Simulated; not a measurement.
# CH4AlNS at 6 levels of theory: results, times and hardware

CH4AlNS has 8 atoms, and is taken here as neutral and with spin multiplicity 1. A run at the CCSD(T)/def2-TZVPP level (202 basis functions) needed 62 s, on 2 threads of an Arm Neoverse V2. Every run below took under five minutes.

Neighbour distances include: Al–S 2.47 Å, C–S 1.64 Å, Al–N 1.77 Å, Al–C 1.95 Å. Single points, computed with an electronic-structure code. Settings: def2-TZVPP (202 functions). Each one ran with 2 threads of an Arm Neoverse V2.
- PBE-D4: 2.1 s; energy −735.53042 hartree
- r²SCAN-D4: 4.9 s; energy −735.84620 hartree
- B3LYP-D4: 2.9 s; energy −736.00754 hartree
- PBE0-D4: 3.1 s; energy −735.58959 hartree, HOMO–LUMO gap 3.79 eV
- ωB97M-V: 11 s; energy −735.87708 hartree
- CCSD(T) (12 frozen orbitals): 62 s; energy −734.85371 hartree, correlation energy −0.68978 hartree

At the same numerical settings on the same kind of machine, r²SCAN-D4 took about 2.3 times as long as PBE-D4, ωB97M-V about 5.1 times and CCSD(T) about 29 times.

The CCSD(T) run was launched with `dft run in.yaml --threads 2 --pin off --events-out ev --progress --plain --max-ram 4352MiB`.

Each time is the wall time of a single run on a shared host, where other jobs can slow it. The program was a development build of December 2026, and later builds may differ in speed. Unless noted, its times include a search for a lower state from other starts. Results belong to these settings; their convergence is not shown here.
